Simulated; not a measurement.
# The cost of calculations on C5H7ClN2

C5H7ClN2 (SMILES CCc1cc(Cl)n[nH]1) has 15 atoms, and is taken here as neutral and with spin multiplicity 1. A run at the CCSD(T)/def2-SVP level (151 basis functions) took 35 s, on 4 threads of an Arm Neoverse V2.

Neighbour distances include: C–Cl 1.73 Å, N–N 1.35 Å, C–N 1.34 to 1.37 Å, C–C 1.40 to 1.54 Å. Single points, computed with an electronic-structure code. Each run used 4 threads of an Arm Neoverse V2.

| Method | Basis | Energy (hartree) | Correlation energy (hartree) | Wall time | Notes |
| --- | --- | --- | --- | --- | --- |
| MP2 | def2-TZVPP (357 functions) | −763.32331 | −1.41816 | 12 s | 12 frozen orbitals |
| CCSD(T) | def2-SVP (151 functions) | −762.65162 | −1.24226 | 35 s | 12 frozen orbitals |

No ratio is drawn from the two times, since the runs differ in settings.

Another geometry was used too. Neighbour distances include: C–Cl 1.70 Å, N–N 1.33 Å, C–N 1.32 to 1.35 Å, C–C 1.38 to 1.53 Å. Single point, run with an electronic-structure code. Settings: def2-SVP (151 functions); no search from other starts. r²SCAN-D4 took 1.9 s on 4 threads of an Arm Neoverse V2. Result: energy −763.86433 hartree.

The CCSD(T)/def2-SVP run was launched with `dft run input.yaml --threads 4 --pin off --max-ram 7830MiB --events-out events.jsonl --progress --plain --runs-dir runs`.

Times are wall-clock times, each measured once on a shared host, where other jobs can slow it. The program was a development build of December 2026, and later builds may differ in speed. Unless noted, its times include a search for a lower state from other starts. Results belong to these settings; their convergence is not shown here.
